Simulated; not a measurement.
TiOF2 at 12 levels of theory: results, times and hardware

TiOF2 has 4 atoms, and is taken here as neutral and with spin multiplicity 5, which need not be its ground state. A run at the CCSDT(Q)/def2-SVP level (73 basis functions) finished in 90 s, on one NVIDIA H100 GPU and 2 threads of an AMD EPYC 7R13 (Zen 3).

Neighbour distances: Ti–F 1.77 Å, Ti–O 1.85 Å. Single points, run with an electronic-structure code. Settings: def2-SVP (73 functions).

Method            Energy (hartree)  Correlation energy (hartree)  Dipole (D)  Wall time  Hardware                                            Notes
BLYP              −1123.95777       –                             –           25 s       1 thread, AMD EPYC 7R13 (Zen 3)                     unrestricted
PBE               −1123.46262       –                             –           23 s       1 thread, AMD EPYC 7R13 (Zen 3)                     unrestricted
r²SCAN            −1123.80302       –                             3.00        56 s       1 thread, AMD EPYC 7R13 (Zen 3)                     unrestricted; also forces
HF                −1121.81859       –                             –           8.5 s      1 thread, AMD EPYC 7R13 (Zen 3)                     unrestricted
B3LYP             −1123.95665       –                             –           13 s       1 thread, AMD EPYC 7R13 (Zen 3)                     unrestricted
PBE0              −1123.47405       –                             4.10        7.5 s      1 thread, AMD EPYC 7R13 (Zen 3)                     unrestricted; also forces
ωB97M-V           −1123.80762       –                             4.52        27 s       1 thread, AMD EPYC 7R13 (Zen 3)                     unrestricted; also forces
B2PLYP            −1123.47616       –                             –           13 s       1 thread, AMD EPYC 7R13 (Zen 3)                     12 frozen orbitals; unrestricted
RPA@PBE           −1122.64194       −0.97318                      –           27 s       1 thread, AMD EPYC 7R13 (Zen 3)                     12 frozen orbitals; unrestricted
SC-NEVPT2(12,12)  −1122.33858       –                             –           74 s       1 × NVIDIA H100 + 2 threads, AMD EPYC 7R13 (Zen 3)  frozen core; restricted open-shell
CCSD(T)           −1122.39473       −0.57613                      –           2.9 min    1 thread, AMD EPYC 7R13 (Zen 3)                     12 frozen orbitals; unrestricted; also forces
CCSDT(Q)          −1122.39765       −0.57905                      –           90 s       1 × NVIDIA H100 + 2 threads, AMD EPYC 7R13 (Zen 3)  12 frozen orbitals; unrestricted

No ratio to PBE is drawn for the higher levels, because of different hardware or settings or searches for a lower state. CCSDT(Q) lies 2.92 millihartree below CCSD(T).

The CCSDT(Q) run was launched with:
    dft run in.yaml --threads 2 --pin off --events-out ev --progress --plain --max-ram 24576MiB --backend cuda --devices 0, --max-vram 18GiB

Each time is the wall time of a single run on a host shared with other jobs, which makes it rough. Other jobs may have used the GPU too. The times of the program are those of a development build of December 2026. Unless noted, its times include a search for a lower state from other starts. The results hold for the settings shown, and need not be converged.
